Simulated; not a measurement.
# C4H3Cl2FO at 2 levels of theory: results, times and hardware

C4H3Cl2FO (SMILES FC1(CCl)OC=C1Cl) has 11 atoms, and is taken here as neutral and with spin multiplicity 1. A run at the r²SCAN-D4/def2-SVP level (135 basis functions) took 2.1 s, on 4 threads of an Arm Neoverse V1. Every run below took under ten seconds.

Neighbour distances include: C–Cl 1.68 to 1.77 Å, C–F 1.36 Å, C–O 1.39 to 1.43 Å, C–C 1.34 to 1.52 Å. Single points, computed with an electronic-structure code. Each run used 4 threads of an Arm Neoverse V1.

| Method | Basis | Energy (hartree) | Wall time | Notes |
| --- | --- | --- | --- | --- |
| r²SCAN-D4 | def2-SVP (135 functions) | −1248.86039 | 2.1 s | no search from other starts |
| HF | STO-3G (51 functions) | −1232.33219 | 0.22 s |  |

No cost ratio is given, since the runs differ in settings.

The r²SCAN-D4/def2-SVP run was launched with `dft run input.yaml --threads 4 --pin off --max-ram 7830MiB --events-out events.jsonl --progress --plain --runs-dir runs`.

Each time is the wall time of a single run on a host shared with other jobs, which makes it rough. The program was a development build of December 2026, and later builds may differ in speed. Unless noted, its times include a search for a lower state from other starts. Results belong to these settings; their convergence is not shown here.
